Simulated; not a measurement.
# Timings for CH5FSn: PBE, CCSD(T) and more

CH5FSn has 8 atoms, and is taken here as neutral and with spin multiplicity 1. A run at the CCSD(T)/def2-TZVPP level (182 basis functions) needed 52 s, on 4 threads of an Arm Neoverse V1, building on an earlier run. Every run below took under a minute.

Neighbour distances: Sn–F 1.96 Å, Sn–C 2.15 Å, Sn–H 1.72 Å, C–H 1.10 Å. Single points, computed with an electronic-structure code. Settings: core potential. Hardware for each run: 4 threads of an Arm Neoverse V1.

| Method | Basis | Energy (hartree) | Correlation energy (hartree) | HOMO–LUMO gap (eV) | Dipole (D) | Wall time | Notes |
| --- | --- | --- | --- | --- | --- | --- | --- |
| LDA | def2-TZVP (142 functions) | −353.94935 | – | 5.97 | – | 0.65 s | no search from other starts; started from an earlier run |
| PBE-D4 | def2-TZVP (142 functions) | −355.17633 | – | 6.08 | 3.02 | 1.2 s | no search from other starts; started from an earlier run; also forces |
| B97M-V | def2-TZVP (142 functions) | −355.30367 | – | 6.64 | – | 4.4 s | no search from other starts; started from an earlier run |
| r²SCAN-D4 | def2-TZVP (142 functions) | −355.34782 | – | 6.79 | – | 2.3 s | no search from other starts; started from an earlier run |
| HF | def2-TZVP (142 functions) | −353.64469 | – | 13.70 | – | 0.60 s | no search from other starts; started from an earlier run |
| LC-ωPBE | def2-TZVP (142 functions) | −355.29812 | – | 12.88 | – | 1.2 s | no search from other starts; started from an earlier run |
| PBE0-D4 | def2-TZVP (142 functions) | −355.19406 | – | 8.22 | – | 1.3 s | no search from other starts; started from an earlier run |
| ωB97M-V | def2-TZVP (142 functions) | −355.22592 | – | 11.90 | – | 4.4 s | no search from other starts; started from an earlier run |
| PBE-QIDH | def2-mTZVP (89 functions) | −354.85599 | – | – | – | 1.4 s | 6 frozen orbitals |
| MP2 | def2-TZVP (142 functions) | −354.39581 | −0.75112 | – | – | 1.1 s | 6 frozen orbitals; no search from other starts; started from an earlier run |
| RPA@PBE | def2-TZVP (142 functions) | −354.75156 | −1.15441 | – | – | 2.3 s | 6 frozen orbitals; no search from other starts; started from an earlier run |
| CCSD(T) | def2-TZVPP (182 functions) | −354.45528 | −0.80903 | – | – | 52 s | 6 frozen orbitals; no search from other starts; started from an earlier run |

No ratio to PBE-D4/def2-TZVP is drawn for the higher levels, since the runs differ in settings.

The CCSD(T)/def2-TZVPP run was launched with `dft run in.yaml --threads 4 --pin off --events-out ev --progress --plain --max-ram 3916MiB`.

Times are wall-clock times, each measured once on a shared host, where other jobs can slow it. The times of the program are those of a development build of December 2026. Unless noted, its times include a search for a lower state from other starts. Results belong to these settings; their convergence is not shown here.
